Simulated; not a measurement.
CH2AlClF: results and run times by method

CH2AlClF (SMILES [CH2-][Al]([F])[Cl]) has 6 atoms, and is taken here with a charge of −1 and with spin multiplicity 1. A run at the CCSD(T)/def2-TZVPPD level (210 basis functions) finished in 90 s, on 2 threads of an Arm Neoverse V2. Every run below took under five minutes.

Neighbour distances: Al–Cl 2.18 Å, Al–F 1.69 Å, Al–C 1.81 Å, C–H 1.09 Å. Single points, run with an electronic-structure code. Settings: def2-TZVPPD (210 functions). Each run used 2 threads of an Arm Neoverse V2.

Method     Energy (hartree)  Correlation energy (hartree)  HOMO–LUMO gap (eV)  Wall time  Notes
PBE-D4     −841.55933        –                             –                   3.0 s
r²SCAN-D4  −841.90979        –                             –                   6.5 s
B3LYP-D4   −842.08008        –                             –                   4.1 s
PBE0-D4    −841.62026        –                             3.41                4.1 s
ωB97M-V    −841.94942        –                             –                   14 s
CCSD(T)    −840.87457        −0.76446                      –                   90 s       12 frozen orbitals

With matching settings and hardware, r²SCAN-D4 took about 2.2 times as long as PBE-D4, ωB97M-V about 4.7 times and CCSD(T) about 30 times.

The CCSD(T) run was launched with:
    dft run in.yaml --threads 2 --pin off --events-out ev --progress --plain --max-ram 4352MiB

Times are wall-clock times, each measured once on a host shared with other jobs, which makes it rough. The times of the program are those of a development build of December 2026. Unless noted, its times include a search for a lower state from other starts. Results belong to these settings; their convergence is not shown here.
